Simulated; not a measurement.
# SrCa2Te3 at 2 levels of theory: results, times and hardware

The system is a crystal of composition SrCa2Te3. A run at the r²SCAN level (6 atoms, 8×8×8 k mesh) took 24 s, on 2 threads of an Intel Xeon Platinum 8488C (Sapphire Rapids). Every run below took under a minute.

Cell: 6 atoms, space group I4/mmm, edges of 10.254 Å, angles of 154.1°, 154.1° and 37°, 34.29 Å³ per atom. Single points with forces, stress and bands on a path, run with an electronic-structure code. Settings: an 8×8×8 k mesh; no spin polarisation. Hardware for each run: 2 threads of an Intel Xeon Platinum 8488C (Sapphire Rapids).

| Method | Basis | Gap (eV) | Pressure (GPa) | Wall time |
| --- | --- | --- | --- | --- |
| PBE | PAW, 420 eV | 1.62 | 0.2 | 12 s |
| r²SCAN | PAW, 500 eV | 2.03 | 0.0 | 24 s |

No ratio is drawn from the two times, since the runs differ in settings.

The r²SCAN run was launched with `dft run input.yaml --threads 2 --pin off --max-ram 3686MiB --backend cpu --events-out ev --progress --plain --runs-dir out`.

Each time is the wall time of a single run on a shared host, where other jobs can slow it. The program was a development build of December 2026, and later builds may differ in speed. Gaps are read on the k mesh, which can miss the band edges. The results hold for the settings shown, and need not be converged.
